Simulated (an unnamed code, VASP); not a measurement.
# How long does r²SCAN take for YSeF?

The system is a crystal of composition YSeF. A relaxation of cell and atoms at the r²SCAN+rVV10 level (6 atoms, 6×6×6 k mesh) needed 1.8 min in the unnamed code, on 2 threads of an Arm Neoverse V1.

Starting cell: 6 atoms, space group R-3m, edges of 7.327 Å, angles of 37°, 21.31 Å³ per atom. Relaxation of cell and atoms, computed with the unnamed code. Settings: plane waves to 500 eV with PAW; a 6×6×6 k mesh; no spin polarisation. r²SCAN+rVV10 took 1.8 min on 2 threads of an Arm Neoverse V1. Result: relaxed volume 21.59 Å³/atom, gap 3.00 eV.

Starting cell: 6 atoms, space group R-3m, edges of 7.561 Å, angles of 37.4°, 23.79 Å³ per atom. Relaxation of cell and atoms, run with VASP 6.6.1. Settings: plane waves to 600 eV with PAW (F, Se, Y_sv); a 6×6×6 k mesh; no spin polarisation; PBE. Result: relaxed volume 23.77 Å³/atom, gap 2.68 eV.

The r²SCAN+rVV10 run was launched with `dft run input.yaml --threads 2 --pin off --max-ram 2211MiB --backend cpu --events-out ev --progress --plain --runs-dir out`.

Times are wall-clock times, each measured once on a host shared with other jobs, which makes it rough. The times of the unnamed code are those of a development build of December 2026. Gaps are read on the k mesh, which can miss the band edges. Results belong to these settings; their convergence is not shown here.
